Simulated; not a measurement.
Timings for C4H5ClF2O: HF and r²SCAN

C4H5ClF2O (SMILES FC(F)C1(Cl)COC1) has 13 atoms, and is taken here as neutral and with spin multiplicity 1. A run at the r²SCAN-D4/def2-SVP level (141 basis functions) needed 1.6 s, on 4 threads of an Arm Neoverse V2. Every run below took under ten seconds.

Neighbour distances include: C–Cl 1.78 Å, C–F 1.35 Å, C–O 1.42 to 1.43 Å, C–C 1.53 Å. Single points, computed with an electronic-structure code. Each one ran with 4 threads of an Arm Neoverse V2.

Method     Basis                     Energy (hartree)  Wall time  Notes
r²SCAN-D4  def2-SVP (141 functions)  −889.78822        1.6 s      no search from other starts
HF         STO-3G (49 functions)     −877.01391        0.18 s

No cost ratio is given, since the runs differ in settings.

The r²SCAN-D4/def2-SVP run was launched with:
    dft run input.yaml --threads 4 --pin off --max-ram 7830MiB --events-out events.jsonl --progress --plain --runs-dir runs

Each time is the wall time of a single run on a shared host, where other jobs can slow it. The times of the program are those of a development build of December 2026. Unless noted, its times include a search for a lower state from other starts. The results hold for the settings shown, and need not be converged.
